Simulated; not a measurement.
# What r²SCAN and CCSD(T) cost for CH4SbSe

CH4SbSe (SMILES [CH3][SbH][Se]) has 7 atoms, and is taken here as neutral and with spin multiplicity 2. A run at the CCSD(T)/def2-SVP level (92 basis functions) finished in 36 s, on 2 threads of an Arm Neoverse V1.

Neighbour distances: Sb–Se 2.50 Å, C–Sb 2.17 Å, Sb–H 1.72 Å, C–H 1.10 Å. Single points, run with an electronic-structure code. Settings: unrestricted; core potential. Each run used 2 threads of an Arm Neoverse V1.

| Method | Basis | Energy (hartree) | Correlation energy (hartree) | Wall time | Notes |
| --- | --- | --- | --- | --- | --- |
| MP2 | def2-TZVPP (185 functions) | −2680.09816 | −0.77220 | 22 s | 14 frozen orbitals |
| CCSD(T) | def2-SVP (92 functions) | −2679.49681 | −0.52618 | 36 s | 14 frozen orbitals |

No ratio is drawn from the two times, since the runs differ in settings.

Another geometry was used too. Neighbour distances: Sb–Se 2.49 Å, C–Sb 2.17 Å, Sb–H 1.72 Å, C–H 1.08 Å. Single point, computed with an electronic-structure code. Settings: def2-SVP (92 functions); unrestricted; no search from other starts; core potential. r²SCAN-D4 took 4.8 s on 2 threads of an Arm Neoverse V1. Result: energy −2682.04106 hartree.

The CCSD(T)/def2-SVP run was launched with `dft run input.yaml --threads 2 --pin off --max-ram 4350MiB --events-out events.jsonl --progress --plain --runs-dir runs`.

Times are wall-clock times, each measured once on a host shared with other jobs, which makes it rough. The times of the program are those of a development build of December 2026. Unless noted, its times include a search for a lower state from other starts. Results belong to these settings; their convergence is not shown here.
